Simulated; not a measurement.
# IrPt2Si4: results and run times by method

The system is a crystal of composition IrPt2Si4. A run at the r²SCAN level (7 atoms, 10×10×6 k mesh) needed 61 s, on 1 thread of an Intel Xeon Platinum 8488C (Sapphire Rapids). Every run below took under five minutes.

Cell: 7 atoms, space group C2/m, edges of 6.232, 6.232 and 5.162 Å, angles of 94.4°, 94.4° and 34°, 15.98 Å³ per atom. Single points with forces and stress, computed with an electronic-structure code. Settings: a 10×10×6 k mesh; no spin polarisation. Each one ran with 1 thread of an Intel Xeon Platinum 8488C (Sapphire Rapids).

| Method | Basis | Gap (eV) | Pressure (GPa) | Largest force (eV/Å) | Wall time | Notes |
| --- | --- | --- | --- | --- | --- | --- |
| PBE | PAW, 420 eV | none | 0.0 | 0.001 | 2.8 min | also bands on a path, DOS, Bader charges and populations |
| r²SCAN | PAW, 500 eV | none | −3.4 | 0.129 | 61 s |  |

No ratio is drawn from the two times, since the runs differ in settings.

The r²SCAN run was launched with `dft run input.yaml --threads 1 --pin off --max-ram 2560MiB --backend cpu --events-out ev --progress --plain --runs-dir out`.

Each time is the wall time of a single run on a host shared with other jobs, which makes it rough. The times of the program are those of a development build of December 2026. The results hold for the settings shown, and need not be converged.
